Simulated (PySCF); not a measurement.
# CeH2OF3 at 2 levels of theory: results, times and hardware

CeH2OF3 has 7 atoms, and is taken here with a charge of +1 and with spin multiplicity 1. A run at the CAM-B3LYP level (96 basis functions) took 6.6 s in PySCF, on 2 threads of an Arm Neoverse V1, building on an earlier run. Every run below took under ten seconds.

Neighbour distances: Ce–F 1.99 Å, Ce–O 2.41 Å, O–H 0.97 Å. Single points with forces, run with PySCF 2.14.0. Settings: Ce lcecp-2-SVP with ECP46, F def2-SVP, O def2-SVP, H def2-SVP (96 functions); density fitting; started from an earlier run. Hardware for each run: 2 threads of an Arm Neoverse V1.

| Method | Energy (hartree) | HOMO–LUMO gap (eV) | Wall time |
| --- | --- | --- | --- |
| revPBE | −414.16035 | 6.79 | 6.0 s |
| CAM-B3LYP | −414.09462 | 12.03 | 6.6 s |

No ratio is drawn from the two times, because of a start from an earlier run.

The CAM-B3LYP run was launched with `OMP_NUM_THREADS=2 python run.py`.

Times are wall-clock times, each measured once on a shared host, where other jobs can slow it. The results hold for the settings shown, and need not be converged.
